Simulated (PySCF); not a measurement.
# Timings for C7H12O: WP04, PBE0 and more

C7H12O (SMILES CCC1CCC(=O)C1) has 20 atoms, and is taken here as neutral and with spin multiplicity 1. An NMR calculation at the PBE0/pcSseg-1 level (196 basis functions) took 32 s in PySCF, on 1 thread of an Arm Neoverse V2. Every run below took under a minute.

Neighbour distances: C–O 1.20 Å, C–C 1.51 to 1.54 Å, C–H 1.09 to 1.10 Å. NMR calculations, computed with PySCF 2.14.0 (with in-house routines). Settings: density fitting. Hardware for each run: 1 thread of an Arm Neoverse V2.

| Method | Basis | Mean C shielding (ppm) | Mean H shielding (ppm) | HOMO–LUMO gap (eV) | Wall time | Notes |
| --- | --- | --- | --- | --- | --- | --- |
| PBE0 | pcSseg-1 (196 functions) | 124.2 | 30.08 | 6.56 | 32 s | also field gradients and fields on a grid |
| WP04 | 6-31++G** (216 functions) | 128.5 | 30.50 | 5.41 | 28 s |  |
| X3LYP | STO-3G (52 functions) | 185.8 | 31.54 | 6.66 | 5.8 s | continuum solvent, chloroform |

No ratio to PBE0/pcSseg-1 is drawn for WP04/6-31++G** or X3LYP/STO-3G, since the runs differ in settings.

Times are wall-clock times, each measured once on a shared host, where other jobs can slow it. Results belong to these settings; their convergence is not shown here.
